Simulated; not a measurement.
# Timings for Si2NH9S: PBE, CCSD(T) and more

Si2NH9S has 13 atoms, and is taken here as neutral and with spin multiplicity 1. A run at the CCSD(T)/def2-TZVPP level (283 basis functions) took 74 s, on 8 threads of an AMD EPYC 7R43 (Zen 3).

Neighbour distances include: Si–S 2.15 Å, Si–N 1.71 Å, S–H 1.34 Å, Si–H 1.48 to 1.49 Å. No bond of normal length joins SiNH5S and SiH4, which come within 2.55 Å. The geometry need not be a minimum. Single points, computed with an electronic-structure code. Each one ran with 8 threads of an AMD EPYC 7R43 (Zen 3).

| Method | Basis | Energy (hartree) | Correlation energy (hartree) | HOMO–LUMO gap (eV) | Wall time | Notes |
| --- | --- | --- | --- | --- | --- | --- |
| BLYP-D4 | def2-TZVPP (283 functions) | −1037.41210 | – | – | 1.4 s |  |
| PBE-D4 | def2-TZVPP (283 functions) | −1036.88577 | – | – | 1.4 s |  |
| B97M-V | def2-TZVPP (283 functions) | −1037.17890 | – | – | 4.0 s |  |
| r²SCAN-D4 | def2-TZVPP (283 functions) | −1037.32267 | – | – | 2.6 s |  |
| HF | STO-3G (41 functions) | −1023.35887 | – | – | 0.15 s |  |
| B3LYP-D4 | def2-TZVPP (283 functions) | −1037.52619 | – | – | 1.8 s |  |
| PBE0-D4 | def2-TZVPP (283 functions) | −1036.98814 | – | 7.56 | 2.4 s |  |
| ωB97M-V | def2-TZVPP (283 functions) | −1037.32565 | – | – | 4.5 s |  |
| B2PLYP | def2-TZVPP (283 functions) | −1037.01597 | – | – | 3.5 s | 16 frozen orbitals |
| MP2 | def2-QZVPP (537 functions) | −1035.94684 | −0.72187 | – | 13 s | 16 frozen orbitals |
| RPA@PBE | def2-TZVPP (283 functions) | −1036.35222 | −1.21954 | – | 3.1 s | 16 frozen orbitals |
| CCSD(T) | def2-TZVPP (283 functions) | −1035.96037 | −0.76820 | – | 74 s | 16 frozen orbitals |

At the same numerical settings on the same kind of machine, B2PLYP/def2-TZVPP took about 2.6 times as long as PBE-D4/def2-TZVPP, RPA@PBE/def2-TZVPP about 2.3 times and CCSD(T)/def2-TZVPP about 54 times. No ratio to PBE-D4/def2-TZVPP is drawn for MP2/def2-QZVPP, since the runs differ in settings.

The CCSD(T)/def2-TZVPP run was launched with `dft run in.yaml --threads 8 --pin off --events-out ev --progress --plain --max-ram 19148MiB`.

Each time is the wall time of a single run on a host shared with other jobs, which makes it rough. The program was a development build of December 2026, and later builds may differ in speed. Unless noted, its times include a search for a lower state from other starts. The results hold for the settings shown, and need not be converged.
